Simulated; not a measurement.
HfSiH3: results and run times by method

HfSiH3 has 5 atoms, and is taken here with a charge of +1 and with spin multiplicity 3, which need not be its ground state. A run at the CCSDT(Q)/def2-SVP level (65 basis functions) needed 5.3 min, on 1 thread of an Arm Neoverse N1. Every run below took under ten minutes.

Neighbour distances: Hf–Si 2.71 Å, Si–H 1.50 Å. Single points, run with an electronic-structure code. Settings: def2-SVP (65 functions); unrestricted; core potential. Each run used 1 thread of an Arm Neoverse N1.

Method    Energy (hartree)  Correlation energy (hartree)  Wall time  Notes
PBE       −338.67457        –                             87 s
r²SCAN    −338.80628        –                             3.7 min    also forces
HF        −337.72569        –                             13 s
B3LYP     −338.85639        –                             2.8 min
BHLYP     −338.71822        –                             38 s
r²SCANh   −338.78862        –                             6.1 min
B2PLYP    −338.50809        –                             94 s       9 frozen orbitals
RPA@PBE   −338.01242        −0.31437                      2.6 min    9 frozen orbitals
CCSD(T)   −337.89533        −0.16965                      1.9 min    9 frozen orbitals; also forces
CCSDT(Q)  −337.89675        −0.17107                      5.3 min    9 frozen orbitals

No ratio to PBE is drawn for the higher levels, because of different settings or searches for a lower state. CCSDT(Q) lies 1.42 millihartree below CCSD(T).

The CCSDT(Q) run was launched with:
    dft run in.yaml --threads 1 --pin off --events-out ev --progress --plain --max-ram 2393MiB

Each time is the wall time of a single run on a shared host, where other jobs can slow it. The program was a development build of December 2026, and later builds may differ in speed. Unless noted, its times include a search for a lower state from other starts. Results belong to these settings; their convergence is not shown here.
